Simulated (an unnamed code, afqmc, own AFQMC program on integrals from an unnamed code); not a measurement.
How long does CCSD(T) take for BGeF?

BGeF has 3 atoms, and is taken here as neutral and with spin multiplicity 3, which need not be its ground state. A run at the CCSD(T)/def2-TZVPP level (110 basis functions) finished in 13 s in the unnamed code, on 1 thread of an Arm Neoverse V1.

Neighbour distances: B–Ge 1.99 Å, B–F 1.28 Å. Single points, computed with the unnamed code.

Method    Basis                       Energy (hartree)  Correlation energy (hartree)  Wall time  Hardware                                            Notes
PBE       cc-pVDZ (55 functions)      −2201.19287       –                             1.4 s      1 thread, Arm Neoverse V1                           unrestricted
revPBE    cc-pVDZ (55 functions)      −2201.44295       –                             1.4 s      1 thread, Arm Neoverse V1                           unrestricted
r²SCAN    cc-pVDZ (55 functions)      −2201.56994       –                             3.7 s      1 thread, Arm Neoverse V1                           unrestricted
HF        cc-pVDZ (55 functions)      −2199.45059       –                             0.81 s     1 thread, Arm Neoverse V1                           unrestricted
B3LYP     cc-pVDZ (55 functions)      −2201.68647       –                             2.0 s      1 thread, Arm Neoverse V1                           unrestricted
PBE0      cc-pVDZ (55 functions)      −2201.24609       –                             2.1 s      1 thread, Arm Neoverse V1                           unrestricted
ωB97M-V   cc-pVDZ (55 functions)      −2201.49313       –                             8.5 s      1 thread, Arm Neoverse V1                           unrestricted
B2PLYP    cc-pVDZ (55 functions)      −2201.12120       –                             2.6 s      1 thread, Arm Neoverse V1                           16 frozen orbitals; unrestricted
MP2       def2-QZVPP (203 functions)  −2200.00846       −0.42693                      12 s       1 thread, Arm Neoverse V1                           16 frozen orbitals; unrestricted
RPA@PBE   cc-pVDZ (55 functions)      −2199.92195       −0.50768                      1.9 s      1 thread, Arm Neoverse V1                           16 frozen orbitals; unrestricted
CCSD(T)   cc-pVDZ (55 functions)      −2199.79161       −0.34102                      3.0 s      1 thread, Arm Neoverse V1                           16 frozen orbitals; unrestricted
CCSD(T)   def2-TZVPP (110 functions)  −2199.96320       −0.42874                      13 s       1 thread, Arm Neoverse V1                           16 frozen orbitals; unrestricted
CCSD(T)   def2-TZVPP (110 functions)  −2199.96306       −0.43291                      5.5 s      1 × NVIDIA H100 + 2 threads, AMD EPYC 7R13 (Zen 3)  16 frozen orbitals; restricted open-shell
CCSDT(Q)  cc-pVDZ (55 functions)      −2199.79373       −0.34314                      41 s       1 thread, Arm Neoverse V1                           16 frozen orbitals; unrestricted

No ratio to PBE/cc-pVDZ is drawn for the higher levels, because of different hardware or settings or searches for a lower state. CCSDT(Q)/cc-pVDZ lies 2.12 millihartree below CCSD(T)/cc-pVDZ.

The geometry is the same as above. Single point, computed with afqmc (an in-house AFQMC program). Settings: cc-pVDZ (55 functions); unrestricted; 14 correlated electrons; integrals made beforehand. AFQMC/HF (phaseless, with the HF trial state; statistical error 2.58 millihartree) result: energy −2199.79127 hartree.

The CCSD(T)/def2-TZVPP (CPU) run was launched with:
    dft run in.yaml --threads 1 --pin off --events-out ev --progress --plain --max-ram 1843MiB

Times are wall-clock times, each measured once on a shared host, where other jobs can slow it. Other jobs may have used the GPU too. The times of the unnamed code are those of a development build of December 2026. Unless noted, its times include a search for a lower state from other starts. The results hold for the settings shown, and need not be converged.
